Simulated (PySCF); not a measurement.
# C3H4NO2S at 3 levels of theory: results, times and hardware

C3H4NO2S (SMILES CC(C#N)S(=O)[O-]) has 11 atoms, and is taken here with a charge of −1 and with spin multiplicity 1. An NMR calculation at the PBE0/pcSseg-1 level (146 basis functions) finished in 14 s in PySCF, on 1 thread of an Arm Neoverse V2. Every run below took under a minute.

Neighbour distances include: S–O 1.48 Å, C–S 2.06 Å, C–N 1.16 Å, C–C 1.40 to 1.52 Å. NMR calculations with field gradients, run with PySCF 2.14.0 (with in-house routines). Settings: density fitting. Each one ran with 1 thread of an Arm Neoverse V2.
- HCTH407 (IGLO-II, 191 functions; also a triplet excitation): 25 s; mean C shielding 117.4 ppm, mean H shielding 30.91 ppm, HOMO–LUMO gap 3.66 eV
- PBE (def2-SVP, 122 functions; also a triplet excitation): 16 s; mean C shielding 127.2 ppm, mean H shielding 30.81 ppm, HOMO–LUMO gap 3.59 eV
- PBE0 (pcSseg-1, 146 functions): 14 s; mean C shielding 116.8 ppm, mean H shielding 30.59 ppm, HOMO–LUMO gap 5.65 eV

No ratio to PBE/def2-SVP is drawn for PBE0/pcSseg-1, since the runs differ in settings.

Times are wall-clock times, each measured once on a shared host, where other jobs can slow it. Results belong to these settings; their convergence is not shown here.
